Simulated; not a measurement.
# What PBE and PBE0 cost for C9H21O3STa

C9H21O3STa has 35 atoms, and is taken here with a charge of −1 and with spin multiplicity 2. A run at the PBE0-D4/def2-TZVP level (575 basis functions) finished in 9.0 s, on one NVIDIA H100 GPU and 2 threads of an AMD EPYC 7R13 (Zen 3).

Neighbour distances include: Ta–S 2.20 Å, Ta–O 1.90 Å, C–O 1.43 Å, C–C 1.53 Å. Single points, computed with an electronic-structure code. Settings: def2-TZVP (575 functions); unrestricted; no search from other starts; density fitting; core potential. Hardware for each run: one NVIDIA H100 GPU and 2 threads of an AMD EPYC 7R13 (Zen 3).

| Method | Energy (hartree) | Wall time | Notes |
| --- | --- | --- | --- |
| PBE-D4 | −1036.11422 | 6.0 s | started from an earlier run |
| B97M-V | −1036.80014 | 14 s | started from an earlier run |
| PBE0-D4 | −1036.15150 | 9.0 s |  |

No ratio to PBE-D4 is drawn for B97M-V or PBE0-D4, because of different settings or a start from an earlier run. The highest filled level lies above zero in at least one run, where the extra charge is then held only by the finite basis.

The PBE0-D4 run was launched with `dft run in.yaml --threads 2 --pin off --events-out ev --progress --plain --max-ram 22528MiB --backend cuda --devices 0, --max-vram 18GiB`.

Each time is the wall time of a single run on a host shared with other jobs, which makes it rough. Other jobs may have used the GPU too. The times of the program are those of a development build of December 2026. Results belong to these settings; their convergence is not shown here.
